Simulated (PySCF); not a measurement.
# C4H7F3Ge at 2 levels of theory: results, times and hardware

C4H7F3Ge (SMILES C=[C](C)[GeH2][C](F)(F)F) has 15 atoms, and is taken here as neutral and with spin multiplicity 1. An NMR calculation at the PBE0/pcSseg-1 level (195 basis functions) needed 25 s in PySCF, on 1 thread of an AMD EPYC 7R13 (Zen 3).

Neighbour distances include: Ge–C 1.96 to 2.01 Å, C–F 1.35 Å, C–C 1.32 to 1.49 Å, Ge–H 1.50 Å. NMR calculations with field gradients, run with PySCF 2.14.0 (with in-house routines). Settings: density fitting. Hardware for each run: 1 thread of an AMD EPYC 7R13 (Zen 3).

| Method | Basis | Mean C shielding (ppm) | Mean H shielding (ppm) | HOMO–LUMO gap (eV) | Wall time |
| --- | --- | --- | --- | --- | --- |
| OLYP | 6-311G** (212 functions) | 78.7 | 28.20 | 5.39 | 41 s |
| PBE0 | pcSseg-1 (195 functions) | 73.2 | 27.76 | 7.46 | 25 s |

No ratio is drawn from the two times, since the runs differ in settings.

Times are wall-clock times, each measured once on a host shared with other jobs, which makes it rough. The results hold for the settings shown, and need not be converged.
